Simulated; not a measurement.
The cost of calculations on C3H6BClO

C3H6BClO (SMILES BC1OCC1Cl) has 12 atoms, and is taken here as neutral and with spin multiplicity 1. A run at the CCSD(T)/def2-SVP level (118 basis functions) took 41 s, on 2 threads of an AMD EPYC (Zen 3).

Neighbour distances include: C–Cl 1.83 Å, C–O 1.43 to 1.46 Å, C–C 1.53 to 1.54 Å, B–C 1.58 Å. Single points, run with an electronic-structure code. Each run used 2 threads of an AMD EPYC (Zen 3).

Method   Basis                       Energy (hartree)  Correlation energy (hartree)  Wall time  Notes
MP2      def2-TZVPP (281 functions)  −677.18274        −1.02134                      23 s       10 frozen orbitals
CCSD(T)  def2-SVP (118 functions)    −676.64798        −0.89188                      41 s       10 frozen orbitals

No ratio is drawn from the two times, since the runs differ in settings.

Another geometry was used too. Neighbour distances include: C–Cl 1.77 Å, C–O 1.42 to 1.45 Å, C–C 1.53 to 1.54 Å, B–C 1.57 Å. Single point, computed with an electronic-structure code. Settings: def2-SVP (118 functions); no search from other starts. r²SCAN-D4 took 5.4 s on 2 threads of an AMD EPYC (Zen 3). Result: energy −677.65859 hartree, HOMO–LUMO gap 3.55 eV.

The CCSD(T)/def2-SVP run was launched with:
    dft run input.yaml --threads 2 --pin off --max-ram 5220MiB --events-out events.jsonl --progress --plain --runs-dir runs

Times are wall-clock times, each measured once on a host shared with other jobs, which makes it rough. The program was a development build of December 2026, and later builds may differ in speed. Unless noted, its times include a search for a lower state from other starts. Results belong to these settings; their convergence is not shown here.
